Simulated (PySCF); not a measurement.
# How long does B3LYP take for C5H9NO2?

C5H9NO2 (SMILES O=C([O-])C1CCC[NH2+]1) has 17 atoms, and is taken here as neutral and with spin multiplicity 1. An NMR calculation at the B3LYP/pcSseg-1 level (181 basis functions) needed 46 s in PySCF, on 1 thread of an Intel Xeon at 2.3 GHz.

Neighbour distances include: C–O 1.25 to 1.28 Å, C–N 1.48 to 1.54 Å, C–C 1.51 to 1.56 Å, N–H 1.02 to 1.06 Å. NMR calculations, run with PySCF 2.14.0 (with in-house routines). Settings: pcSseg-1 (181 functions); density fitting. Each one ran with 1 thread of an Intel Xeon at 2.3 GHz.

| Method | Mean C shielding (ppm) | Mean H shielding (ppm) | HOMO–LUMO gap (eV) | Wall time |
| --- | --- | --- | --- | --- |
| PBE | 112.3 | 27.80 | 3.61 | 94 s |
| B3LYP | 110.4 | 28.00 | 5.41 | 46 s |
| PBE0 | 116.6 | 27.89 | 6.04 | 63 s |

No ratio to PBE is drawn for B3LYP or PBE0, because of possibly different loads on the hosts. A busy host probably lengthened the runs of PBE, B3LYP and PBE0.

Times are wall-clock times, each measured once on a host shared with other jobs, which makes it rough. The results hold for the settings shown, and need not be converged.
